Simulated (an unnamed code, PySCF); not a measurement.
# CH8B2N2 at 8 levels of theory: results, times and hardware

CH8B2N2 (SMILES BN(C)BN) has 13 atoms, and is taken here as neutral and with spin multiplicity 1. A run at the MP2/def2-TZVPP level (267 basis functions) finished in the unnamed code, on 2 threads of an Intel Xeon at 2.7 GHz.

Neighbour distances include: C–N 1.45 Å, B–N 1.40 to 1.45 Å, N–H 1.01 Å, C–H 1.10 Å. NMR calculations, computed with PySCF 2.14.0 (with in-house routines). Settings: pcSseg-2 (292 functions); density fitting. Each run used 1 thread of an Arm Neoverse N1.

| Method | Mean C shielding (ppm) | Mean H shielding (ppm) | HOMO–LUMO gap (eV) | Wall time |
| --- | --- | --- | --- | --- |
| LDA | 139.5 | 26.72 | 5.22 | 60 s |
| PBE | 138.7 | 27.25 | 5.29 | 75 s |
| B3LYP | 139.0 | 27.58 | 7.03 | 55 s |
| B97-2 | 143.6 | 27.58 | 7.22 | 49 s |
| PBE0 | 144.2 | 27.40 | 7.48 | 51 s |

With matching settings and hardware, PBE0 took about 0.69 times as long as PBE. A ratio under one can come from fewer iterations or a quieter host.

Another geometry was used too. Neighbour distances include: C–N 1.46 Å, B–N 1.40 to 1.46 Å, N–H 1.01 Å, C–H 1.10 Å. Single points, run with the unnamed code. Each one ran with 2 threads of an Intel Xeon at 2.7 GHz.

| Method | Basis | Energy (hartree) | Correlation energy (hartree) | Notes |
| --- | --- | --- | --- | --- |
| MP2 | def2-TZVPP (267 functions) | −201.77992 | −0.80469 | 5 frozen orbitals |
| CCSD(T) | def2-SVP (110 functions) | −201.48171 | −0.73172 | 5 frozen orbitals |

Another geometry was used too. Neighbour distances include: C–N 1.46 Å, B–N 1.39 to 1.44 Å, N–H 1.00 to 1.01 Å, C–H 1.09 Å. Single point, run with the unnamed code. Settings: def2-SVP (110 functions); no search from other starts; r²SCAN-D4 on 2 threads of an Intel Xeon at 2.7 GHz. Result: energy −201.94222 hartree.

The MP2/def2-TZVPP run was launched with `dft run input.yaml --threads 2 --pin off --max-ram 4350MiB --events-out events.jsonl --progress --plain --runs-dir runs`.

Times are wall-clock times, each measured once on a shared host, where other jobs can slow it. Results belong to these settings; their convergence is not shown here.
